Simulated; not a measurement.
# Timings for C3H9CuOSi: LDA, CCSD(T) and more

C3H9CuOSi (SMILES C[Si](C)(C)[O][Cu]) has 15 atoms, and is taken here as neutral and with spin multiplicity 1. A run at the CCSD(T)/def2-TZVPP level (356 basis functions) finished in 22 s, on one NVIDIA H100 GPU and 2 threads of an AMD EPYC 7R13 (Zen 3). Every run below took under a minute.

Neighbour distances: Cu–O 1.78 Å, Si–O 1.63 Å, Si–C 1.87 to 1.88 Å, C–H 1.09 Å. Single points, run with an electronic-structure code. Hardware for each run: one NVIDIA H100 GPU and 2 threads of an AMD EPYC 7R13 (Zen 3).

| Method | Basis | Energy (hartree) | Correlation energy (hartree) | HOMO–LUMO gap (eV) | Dipole (D) | Wall time | Notes |
| --- | --- | --- | --- | --- | --- | --- | --- |
| LDA | def2-TZVPP (356 functions) | −2119.54291 | – | 1.64 | – | 15 s |  |
| BLYP-D4 | def2-TZVPP (356 functions) | −2125.18424 | – | 1.56 | – | 14 s |  |
| B97M-V | def2-TZVPP (356 functions) | −2124.71720 | – | 2.05 | – | 18 s |  |
| r²SCAN-D4 | def2-TZVPP (356 functions) | −2124.99940 | – | 2.11 | 3.89 | 17 s | also forces |
| HSE06-D4 | def2-TZVPP (356 functions) | −2124.53727 | – | 3.29 | – | 10 s |  |
| PBE0-D4 | def2-TZVPP (356 functions) | −2124.55848 | – | 4.06 | – | 22 s |  |
| ωB97X-V | def2-TZVPP (356 functions) | −2124.88249 | – | 8.38 | – | 17 s |  |
| B2PLYP | def2-TZVPP (356 functions) | −2124.58624 | – | – | – | 9.0 s | 18 frozen orbitals |
| MP2 | def2-QZVPP (668 functions) | −2123.30191 | −1.49762 | – | – | 17 s | 18 frozen orbitals |
| RPA@PBE | def2-TZVPP (356 functions) | −2123.75621 | −2.11667 | – | – | 8.5 s | 18 frozen orbitals |
| CCSD(T) | def2-TZVPP (356 functions) | −2123.18437 | −1.44001 | – | – | 22 s | 18 frozen orbitals |

No ratio to LDA/def2-TZVPP is drawn for the higher levels, because of different settings or a GPU on a shared host. A busy host probably lengthened several of these runs.

The CCSD(T)/def2-TZVPP run was launched with `dft run in.yaml --threads 2 --pin off --events-out ev --progress --plain --max-ram 32768MiB --backend cuda --devices 0, --max-vram 18GiB`.

Each time is the wall time of a single run on a shared host, where other jobs can slow it. Other jobs may have used the GPU too. The times of the program are those of a development build of December 2026. Unless noted, its times include a search for a lower state from other starts. The results hold for the settings shown, and need not be converged.
